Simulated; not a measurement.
The cost of calculations on CH4ClGeI

CH4ClGeI has 8 atoms, and is taken here with a charge of +1 and with spin multiplicity 2. A run at the PBE-QIDH/ANO-RCC-VTZP level (231 basis functions) needed 84 s, on 4 threads of an Intel Xeon at 2.6 GHz. Every run below took under five minutes.

Neighbour distances include: Ge–I 2.51 Å, Ge–Cl 2.15 Å, Ge–C 1.94 Å, Ge–H 1.53 Å. Single points with forces, run with an electronic-structure code. Settings: unrestricted. Hardware for each run: 4 threads of an Intel Xeon at 2.6 GHz.

Method    Basis                         Energy (hartree)  Wall time  Notes
SVWN5     def2-SVP (110 functions)      −2869.27954       3.1 s      core potential
HSE06     STO-3G (63 functions)         −9400.28903       12 s
PBE-QIDH  ANO-RCC-VTZP (231 functions)  −9714.59117       84 s       33 frozen orbitals

No ratio to SVWN5/def2-SVP is drawn for HSE06/STO-3G or PBE-QIDH/ANO-RCC-VTZP, since the runs differ in settings.

The PBE-QIDH/ANO-RCC-VTZP run was launched with:
    dft run in.yaml --threads 4 --pin off --events-out ev --progress --plain --max-ram 10444MiB

Each time is the wall time of a single run on a host shared with other jobs, which makes it rough. The program was a development build of December 2026, and later builds may differ in speed. Unless noted, its times include a search for a lower state from other starts. Results belong to these settings; their convergence is not shown here.
